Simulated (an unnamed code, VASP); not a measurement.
# What r²SCAN cost for LuTlO3

The system is a crystal of composition LuTlO3. A relaxation of cell and atoms at the r²SCAN+rVV10 level (5 atoms, 6×6×6 k mesh) took 2.7 min in the unnamed code, on 2 threads of an Intel Xeon at 2.5 GHz (Skylake/Cascade Lake).

Starting cell: 5 atoms, space group R3m, edges of 4.399 Å, angles of 87.5°, 16.98 Å³ per atom. Relaxation of cell and atoms, run with the unnamed code. Settings: plane waves to 500 eV with PAW; a 6×6×6 k mesh; no spin polarisation. r²SCAN+rVV10 took 2.7 min on 2 threads of an Intel Xeon at 2.5 GHz (Skylake/Cascade Lake). Result: relaxed volume 16.70 Å³/atom, gap 0.64 eV.

The cell is the same as at the start above. Single point with forces and stress, run with VASP 6.6.1. Settings: plane waves to 600 eV with PAW (Lu, O, Tl_d); a 6×6×6 k mesh; no spin polarisation; PBEsol with 1 MPI rank on an Intel Xeon. Result: gap 0.24 eV, pressure 0.4 GPa, largest force 0.220 eV/Å.

The r²SCAN+rVV10 run was launched with `dft run input.yaml --threads 2 --pin off --max-ram 2211MiB --backend cpu --events-out ev --progress --plain --runs-dir out`.

Each time is the wall time of a single run on a shared host, where other jobs can slow it. The times of the unnamed code are those of a development build of December 2026. Gaps are read on the k mesh, which can miss the band edges. The results hold for the settings shown, and need not be converged.
